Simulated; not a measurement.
# Zn4Se4 at 2 levels of theory: results, times and hardware

Zn4Se4 has 8 atoms, and is taken here with a charge of +1 and with spin multiplicity 2. A run at the PBE0-D4/def2-SVP level (252 basis functions) took 3.1 min, on 4 threads of an Arm Neoverse V1. Every run below took under five minutes.

Neighbour distances: Zn–Se 2.48 Å, Zn–Zn 2.75 Å. Single points, run with an electronic-structure code. Settings: def2-SVP (252 functions); unrestricted; no search from other starts. Each run used 4 threads of an Arm Neoverse V1.

| Method | Energy (hartree) | Wall time | Notes |
| --- | --- | --- | --- |
| PBE-D4 | −16719.15620 | 60 s | started from an earlier run |
| PBE0-D4 | −16719.55974 | 3.1 min |  |

No ratio is drawn from the two times, since the runs differ in settings.

The PBE0-D4 run was launched with `dft run in.yaml --threads 4 --pin off --events-out ev --progress --plain --max-ram 6963MiB`.

Times are wall-clock times, each measured once on a shared host, where other jobs can slow it. The program was a development build of December 2026, and later builds may differ in speed. The results hold for the settings shown, and need not be converged.
